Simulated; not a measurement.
# CH3Bi at 7 levels of theory: results, times and hardware

CH3Bi has 5 atoms, and is taken here with a charge of +1 and with spin multiplicity 2. A run at the PBE0-D4/def2-SVP level (55 basis functions) needed 7.9 s, on 2 threads of an Intel Xeon at 2.5 GHz (Skylake/Cascade Lake). Every run below took under a minute.

Neighbour distances: C–Bi 2.19 Å, C–H 1.09 to 1.10 Å. Single points, run with an electronic-structure code. Settings: unrestricted; core potential. Each one ran with 2 threads of an Intel Xeon at 2.5 GHz (Skylake/Cascade Lake).

| Method | Basis | Energy (hartree) | Wall time | Notes |
| --- | --- | --- | --- | --- |
| LDA | def2-TZVPP | −253.56774 | 14 s |  |
| PBE-D4 | def2-TZVPP | −254.21912 | 24 s |  |
| r²SCAN-D4 | def2-TZVPP | −254.32039 | 30 s |  |
| B3LYP-D4 | def2-TZVPP | −254.32928 | 22 s |  |
| PBE0-D4 | def2-SVP (55 functions) | −254.14655 | 7.9 s |  |
| ωB97M-V | def2-TZVPP | −254.15166 | 41 s |  |
| B2PLYP | def2-TZVPP | −253.98104 | 25 s | 5 frozen orbitals |

No ratio to PBE-D4/def2-TZVPP is drawn for the higher levels, because of different settings or searches for a lower state.

The PBE0-D4/def2-SVP run was launched with `dft run input.yaml --threads 2 --pin off --max-ram 5120MiB --backend cpu --events-out ev --progress --plain --runs-dir out`.

Times are wall-clock times, each measured once on a host shared with other jobs, which makes it rough. The times of the program are those of a development build of December 2026. Unless noted, its times include a search for a lower state from other starts. The results hold for the settings shown, and need not be converged.
